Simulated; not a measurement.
Timings for CH8O2SSi2: PBE, CCSD(T) and more

CH8O2SSi2 (SMILES CO[SiH2]S[SiH2]O) has 14 atoms, and is taken here as neutral and with spin multiplicity 1. A run at the CCSD(T)/def2-TZVPP level (331 basis functions) took 6.5 s, on one NVIDIA H100 GPU and 2 threads of an AMD EPYC 7R13 (Zen 3). Every run below took under ten seconds.

Neighbour distances include: Si–S 2.13 to 2.15 Å, Si–O 1.64 to 1.65 Å, C–O 1.42 Å, Si–H 1.48 to 1.49 Å. Single points, run with an electronic-structure code. Each one ran with one NVIDIA H100 GPU and 2 threads of an AMD EPYC 7R13 (Zen 3).

Method     Basis                       Energy (hartree)  Correlation energy (hartree)  HOMO–LUMO gap (eV)  Dipole (D)  Wall time  Notes
PBE-D4     def2-TZVPP (331 functions)  −1170.11689       –                             5.65                1.78        2.4 s      also forces
r²SCAN-D4  def2-TZVPP (331 functions)  −1170.62772       –                             6.28                1.82        2.5 s      also forces
B3LYP-D4   def2-TZVPP (331 functions)  −1170.88739       –                             7.31                1.81        2.5 s      also forces
PBE0-D4    def2-TZVPP (331 functions)  −1170.21645       –                             7.74                –           2.0 s
ωB97X-V    def2-TZVPP (331 functions)  −1170.58944       –                             12.13               –           2.7 s
B2PLYP     def2-TZVPP (331 functions)  −1170.29737       –                             –                   –           2.7 s      18 frozen orbitals
MP2        def2-QZVPP (621 functions)  −1169.11623       −1.16269                      –                   –           5.5 s      18 frozen orbitals
CCSD(T)    def2-TZVPP (331 functions)  −1169.09379       −1.17918                      –                   –           6.5 s      18 frozen orbitals

No ratio to PBE-D4/def2-TZVPP is drawn for the higher levels, because of different settings or a GPU on a shared host.

The CCSD(T)/def2-TZVPP run was launched with:
    dft run in.yaml --threads 2 --pin off --events-out ev --progress --plain --max-ram 20480MiB --backend cuda --devices 0, --max-vram 18GiB

Times are wall-clock times, each measured once on a host shared with other jobs, which makes it rough. Other jobs may have used the GPU too. The times of the program are those of a development build of December 2026. Unless noted, its times include a search for a lower state from other starts. Results belong to these settings; their convergence is not shown here.
